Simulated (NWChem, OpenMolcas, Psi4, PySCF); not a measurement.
# How long does CCSD(T) take for C2F2?

C2F2 (SMILES FC#CF) has 4 atoms, and is taken here as neutral and with spin multiplicity 3, which need not be its ground state. A run at the CCSD(T)/ANO-S-VDZP level (56 basis functions) finished in 11 s in OpenMolcas, on 1 thread of an Arm Neoverse V2.

Neighbour distances: C–F 1.28 Å, C–C 1.18 Å. Single points, run with Psi4 1.11. Settings: cc-pVTZ (120 functions); unrestricted.

| Method | Energy (hartree) | Correlation energy (hartree) | Hardware | Notes |
| --- | --- | --- | --- | --- |
| PBE | −275.35670 | – | 1 thread, Intel Xeon 6975P-C (Granite Rapids) | also forces |
| TPSS | −275.65919 | – | 1 thread, Intel Xeon 6975P-C (Granite Rapids) | also forces |
| r²SCAN | −275.50449 | – | 1 thread, Intel Xeon 6975P-C (Granite Rapids) | also forces |
| HF | −274.31229 | – | 1 thread, Intel Xeon Platinum 8259CL (Cascade Lake) |  |
| B3LYP | −275.62180 | – | 1 thread, Intel Xeon 6975P-C (Granite Rapids) |  |
| BHLYP | −275.48521 | – | 1 thread, Intel Xeon 6975P-C (Granite Rapids) | also forces |
| PBE0 | −275.33788 | – | 1 thread, Intel Xeon 6975P-C (Granite Rapids) | also forces |
| B2PLYP | −275.44586 | – | 1 thread, AMD EPYC 7R43 (Zen 3) | 4 frozen orbitals; density fitting for correlation |
| MP2 | −275.10124 | −0.78895 | 1 thread, Intel Xeon Platinum 8259CL (Cascade Lake) | 4 frozen orbitals |
| MP3 | −275.09545 | −0.78315 | 1 thread, Intel Xeon Platinum 8488C (Sapphire Rapids) | 4 frozen orbitals |

The geometry is the same as above. Single points, run with OpenMolcas 26.06.

| Method | Basis | Energy (hartree) | Wall time | Hardware | Notes |
| --- | --- | --- | --- | --- | --- |
| PBE | cc-pVTZ (120 functions) | −275.35670 | 86 s | 1 thread, Arm Neoverse V1 | unrestricted |
| r²SCAN | cc-pVTZ (120 functions) | −275.50449 | 6.2 min | 1 thread, Arm Neoverse V1 | unrestricted |
| HF | cc-pVTZ (120 functions) | −274.31229 | 26 s | 1 thread, Arm Neoverse V1 | unrestricted |
| B3LYP | cc-pVTZ (120 functions) | −275.62180 | 79 s | 1 thread, Arm Neoverse V1 | unrestricted |
| CCSD(T) | ANO-S-VDZP (56 functions) | −274.92051 | 11 s | 1 thread, Arm Neoverse V2 | 4 frozen orbitals; restricted open-shell |

With matching settings and hardware, r²SCAN/cc-pVTZ took about 4.3 times as long as PBE/cc-pVTZ, and B3LYP/cc-pVTZ about as long. No ratio to PBE/cc-pVTZ is drawn for CCSD(T)/ANO-S-VDZP, since the runs differ in hardware and settings.

The geometry is the same as above. Single points, computed with PySCF 2.14.0. Settings: cc-pVTZ (120 functions); unrestricted. Each run used 1 thread of an Arm Neoverse V2.

| Method | Energy (hartree) | Notes |
| --- | --- | --- |
| PBE | −275.35670 |  |
| r²SCAN | −275.50449 |  |
| B3LYP | −275.62180 |  |
| B2PLYP | −275.44585 | 4 frozen orbitals |

The geometry is the same as above. Single points, run with NWChem 7.3.0. Settings: cc-pVTZ (120 functions); unrestricted.

| Method | Energy (hartree) | Correlation energy (hartree) | Hardware | Notes |
| --- | --- | --- | --- | --- |
| PBE | −275.35670 | – | 1 thread, AMD EPYC 9R45 (Zen 5) |  |
| r²SCAN | −275.50448 | – | 1 thread, Intel Xeon Platinum 8259CL (Cascade Lake) |  |
| HF | −274.31229 | – | 1 thread, AMD EPYC 7B13 (Zen 3) |  |
| B3LYP | −275.62180 | – | 1 thread, Intel Xeon Platinum 8259CL (Cascade Lake) |  |
| B2PLYP | −275.44585 | – | 1 thread, Intel Xeon Platinum 8375C (Ice Lake) | 4 frozen orbitals |
| MP2 | −275.10124 | −0.78895 | 1 thread, AMD EPYC 7B13 (Zen 3) | 4 frozen orbitals |

The CCSD(T)/ANO-S-VDZP run was launched with `pymolcas job.inp > job.log`.

Each time is the wall time of a single run on a shared host, where other jobs can slow it. Results belong to these settings; their convergence is not shown here.
